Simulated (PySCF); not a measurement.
# C8H6FN: results and run times by method

C8H6FN (SMILES Fc1cccc2cccn12) has 16 atoms, and is taken here as neutral and with spin multiplicity 1. A TDDFT calculation at the PBE0/def2-SVPD level (251 basis functions) finished in 89 s in PySCF, on 1 thread of an Arm Neoverse N1. Every run below took under five minutes.

Neighbour distances: C–F 1.35 Å, C–N 1.36 to 1.40 Å, C–C 1.35 to 1.42 Å, C–H 1.07 to 1.08 Å. TDDFT calculations with polarisability, run with PySCF 2.14.0 (with in-house routines). Settings: density fitting. Each one ran with 1 thread of an Arm Neoverse N1.
- PBE0 (def2-SVPD, 251 functions; 6 singlets and 2 triplets): 89 s; lowest singlet excitation 4.03 eV, HOMO–LUMO gap 4.93 eV
- X3LYP (6-31G*, 152 functions; 3 singlets and 5 triplets): 40 s; lowest singlet excitation 4.08 eV, HOMO–LUMO gap 4.79 eV

No ratio is drawn from the two times, since the runs differ in settings.

Times are wall-clock times, each measured once on a shared host, where other jobs can slow it. Results belong to these settings; their convergence is not shown here.
